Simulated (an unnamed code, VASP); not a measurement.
# Na2SnSiCO7: results and run times by method

The system is a periodic cell of composition Na2SnSiCO7. A run at the r²SCAN level (24 atoms, 5×4×3 k mesh) needed 3.2 min in the unnamed code, on 1 thread of an Arm Neoverse V1.

Cell: 24 atoms, space group P2_1/m, edges of 5.351, 6.705 and 9.197 Å, angles of 90°, 91.3° and 90°, 13.75 Å³ per atom. Single points with forces, stress, populations, fields on a grid and field gradients, run with the unnamed code. Settings: a 5×4×3 k mesh; no spin polarisation. Each one ran with 1 thread of an Arm Neoverse V1.

| Method | Basis | Gap (eV) | Pressure (GPa) | Largest force (eV/Å) | Wall time |
| --- | --- | --- | --- | --- | --- |
| PBE | PAW, 420 eV | 3.12 | −0.4 | 0.312 | 1.7 min |
| r²SCAN | PAW, 500 eV | 3.70 | −4.9 | 0.888 | 3.2 min |

No cost ratio is given, since the runs differ in settings.

The cell is the same as above. Single point with forces, stress and field gradients, computed with VASP 6.6.1. Settings: plane waves to 580 eV with PAW (C, Na_pv, O, Si, Sn_d); a 5×4×3 k mesh; no spin polarisation. r²SCAN result: gap 3.72 eV, pressure −4.5 GPa, largest force 0.461 eV/Å.

The r²SCAN (unnamed code) run was launched with `dft run input.yaml --threads 1 --pin off --max-ram 2560MiB --backend cpu --events-out ev --progress --plain --runs-dir out`.

Each time is the wall time of a single run on a shared host, where other jobs can slow it. The times of the unnamed code are those of a development build of December 2026. Gaps are read on the k mesh, which can miss the band edges. Results belong to these settings; their convergence is not shown here.
